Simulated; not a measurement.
AgBGeSiH at 3 levels of theory: results, times and hardware

AgBGeSiH (SMILES [Ag][Si]1=[Ge][BH]1) has 5 atoms, and is taken here as neutral and with spin multiplicity 2. A run at the CCSD(T)/def2-SVP level (100 basis functions) took 17 s, on 2 threads of an AMD EPYC 9R45 (Zen 5). Every run below took under a minute.

Neighbour distances include: Ag–Si 2.40 Å, Ge–Si 2.26 Å, B–Ge 2.06 Å, B–Si 1.96 Å. Single points, run with an electronic-structure code. Settings: unrestricted; core potential. Each run used 2 threads of an AMD EPYC 9R45 (Zen 5).

Method   Basis                       Energy (hartree)  Correlation energy (hartree)  Wall time  Notes
MP2      def2-TZVPP (191 functions)  −2536.74036       −1.11566                      7.8 s      15 frozen orbitals
CCSD(T)  def2-SVP (100 functions)    −2535.95452       −0.75426                      17 s       15 frozen orbitals

No cost ratio is given, since the runs differ in settings.

Another geometry was used too. Neighbour distances include: Ag–Si 2.42 Å, Ge–Si 2.35 Å, B–Ge 1.94 Å, B–Si 1.96 Å. Single point, computed with an electronic-structure code. Settings: def2-SVP (100 functions); unrestricted; no search from other starts; core potential. r²SCAN-D4 took 1.6 s on 2 threads of an AMD EPYC 9R45 (Zen 5). Result: energy −2538.47960 hartree.

The CCSD(T)/def2-SVP run was launched with:
    dft run input.yaml --threads 2 --pin off --max-ram 4350MiB --events-out events.jsonl --progress --plain --runs-dir runs

Each time is the wall time of a single run on a host shared with other jobs, which makes it rough. The times of the program are those of a development build of December 2026. Unless noted, its times include a search for a lower state from other starts. Results belong to these settings; their convergence is not shown here.
